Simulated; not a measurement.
Si3H7OCl at 11 levels of theory: results, times and hardware

Si3H7OCl (SMILES [SiH3]O[SiH]([SiH3])Cl) has 12 atoms, and is taken here as neutral and with spin multiplicity 1. A run at the CCSD(T)/def2-TZVPP level (297 basis functions) needed 3.5 min, on 4 threads of an AMD EPYC 7B13 (Zen 3).

Neighbour distances: Si–Cl 2.06 Å, Si–Si 2.34 Å, Si–O 1.63 to 1.64 Å, Si–H 1.48 to 1.49 Å. Single points, computed with an electronic-structure code. Each run used 4 threads of an AMD EPYC 7B13 (Zen 3).

Method        Basis                       Energy (hartree)  Correlation energy (hartree)  HOMO–LUMO gap (eV)  Dipole (D)  Wall time  Notes
BLYP-D4       def2-TZVPP (297 functions)  −1408.30473       –                             5.49                –           2.7 s
revPBE-D4     def2-TZVPP (297 functions)  −1408.04691       –                             5.50                –           2.8 s
B97M-V        def2-TZVPP (297 functions)  −1407.95711       –                             5.91                –           12 s
r²SCAN-D4     def2-TZVPP (297 functions)  −1408.17368       –                             6.00                1.07        6.0 s      also forces
CAM-B3LYP-D4  def2-TZVPP (297 functions)  −1408.33917       –                             9.84                –           6.5 s
HSE06-D4      def2-TZVPP (297 functions)  −1407.69158       –                             6.71                –           5.5 s
PBE0-D4       def2-TZVPP (297 functions)  −1407.72373       –                             7.47                –           5.5 s
PBE-QIDH      def2-TZVPP (297 functions)  −1407.37056       –                             –                   –           8.0 s      21 frozen orbitals
MP2           def2-QZVPP (547 functions)  −1406.36974       −0.86017                      –                   –           27 s       21 frozen orbitals
RPA@PBE       def2-TZVPP (297 functions)  −1406.78985       −1.40221                      –                   –           7.0 s      21 frozen orbitals
CCSD(T)       def2-TZVPP (297 functions)  −1406.36080       −0.89571                      –                   –           3.5 min    21 frozen orbitals

At the same numerical settings on the same kind of machine, PBE-QIDH/def2-TZVPP took about 3.0 times as long as BLYP-D4/def2-TZVPP, RPA@PBE/def2-TZVPP about 2.6 times and CCSD(T)/def2-TZVPP about 77 times. No ratio to BLYP-D4/def2-TZVPP is drawn for r²SCAN-D4/def2-TZVPP or MP2/def2-QZVPP, since the runs differ in settings.

The CCSD(T)/def2-TZVPP run was launched with:
    dft run in.yaml --threads 4 --pin off --events-out ev --progress --plain --max-ram 10444MiB

Times are wall-clock times, each measured once on a host shared with other jobs, which makes it rough. The program was a development build of December 2026, and later builds may differ in speed. Unless noted, its times include a search for a lower state from other starts. Results belong to these settings; their convergence is not shown here.
